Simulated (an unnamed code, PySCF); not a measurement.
# What CCSD(T) cost for C6H8FP

C6H8FP (SMILES C=CC1=C(F)CCP1) has 16 atoms, and is taken here as neutral and with spin multiplicity 1. A run at the CCSD(T)/def2-SVP level (156 basis functions) took 50 s in the unnamed code, on 4 threads of an Arm Neoverse V1.

Neighbour distances include: C–P 1.84 to 1.87 Å, C–F 1.35 Å, C–C 1.33 to 1.53 Å, P–H 1.41 Å. NMR calculations, run with PySCF 2.14.0 (with in-house routines). Settings: density fitting. Hardware for each run: 1 thread of an Arm Neoverse V2.

| Method | Basis | Mean C shielding (ppm) | Mean H shielding (ppm) | HOMO–LUMO gap (eV) | Notes |
| --- | --- | --- | --- | --- | --- |
| BP86 | 6-311G** (200 functions) | 86.0 | 28.01 | 3.74 |  |
| PBE0 | pcSseg-1 (183 functions) | 85.4 | 27.63 | 5.66 | continuum solvent, cyclohexane; also field gradients |

Another geometry was used too. Neighbour distances include: C–P 1.85 to 1.88 Å, C–F 1.34 Å, C–C 1.35 to 1.53 Å, P–H 1.44 Å. Single points, computed with the unnamed code. Hardware for each run: 4 threads of an Arm Neoverse V1.

| Method | Basis | Energy (hartree) | Correlation energy (hartree) | Wall time | Notes |
| --- | --- | --- | --- | --- | --- |
| MP2 | def2-TZVPP (371 functions) | −673.50696 | −1.36864 | 14 s | 12 frozen orbitals |
| CCSD(T) | def2-SVP (156 functions) | −672.85273 | −1.21270 | 50 s | 12 frozen orbitals |

No ratio is drawn from the two times, since the runs differ in settings.

Neighbour distances include: C–P 1.84 to 1.87 Å, C–F 1.35 Å, C–C 1.33 to 1.53 Å, P–H 1.41 Å. Single point, run with the unnamed code. Settings: def2-SVP (156 functions); no search from other starts. r²SCAN-D4 took 2.4 s on 4 threads of an Arm Neoverse V1. Result: energy −674.04660 hartree.

The CCSD(T)/def2-SVP run was launched with `dft run input.yaml --threads 4 --pin off --max-ram 7830MiB --events-out events.jsonl --progress --plain --runs-dir runs`.

Times are wall-clock times, each measured once on a host shared with other jobs, which makes it rough. The times of the unnamed code are those of a development build of December 2026. Unless noted, its times include a search for a lower state from other starts. The results hold for the settings shown, and need not be converged.
